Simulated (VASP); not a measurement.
The cost of calculations on Li32S15

The system is a supercell of composition Li32S15. A run at the r²SCANh level (47 atoms, 1×1×1 k mesh) took 13 min in VASP, on one NVIDIA H100 GPU and 1 MPI rank on an AMD EPYC 7R13 (Zen 3).

Cell: 47 atoms, edges of 9.856 Å, angles of 109.5°, 15.68 Å³ per atom. Single point with forces and stress, computed with VASP 6.6.1. Settings: plane waves to 520 eV with PAW (Li_sv, S); a 1×1×1 k mesh; no spin polarisation. r²SCANh (PRECFOCK = Fast) took 13 min on one NVIDIA H100 GPU and 1 MPI rank on an AMD EPYC 7R13 (Zen 3). Result: gap 2.32 eV, largest force 0.047 eV/Å.

The time of r²SCANh includes a first step with PBE, which took 34 s.

Another structure of this composition, at the start: 47 atoms, edges of 9.795 Å, angles of 109.5°, 15.39 Å³ per atom. Relaxation of the atoms, computed with VASP 6.6.1. Settings: plane waves to 650 eV with PAW (Li_sv, S); a 2×2×2 shifted k mesh; no spin polarisation. PBEsol took 9.7 min with 4 MPI ranks on an Intel Xeon Platinum 8259CL (Cascade Lake). Result: gap 1.66 eV.

Each step of the r²SCANh run was launched with:
    mpirun -np 1 vasp_gam > vasp.out

Times are wall-clock times, each measured once on a host shared with other jobs, which makes it rough. Other jobs may have used the GPU too. Gaps lie between the cell's highest filled and lowest empty level on the k mesh. The 1×1×1 mesh is coarse, and a denser one would cost more. Results belong to these settings; their convergence is not shown here.
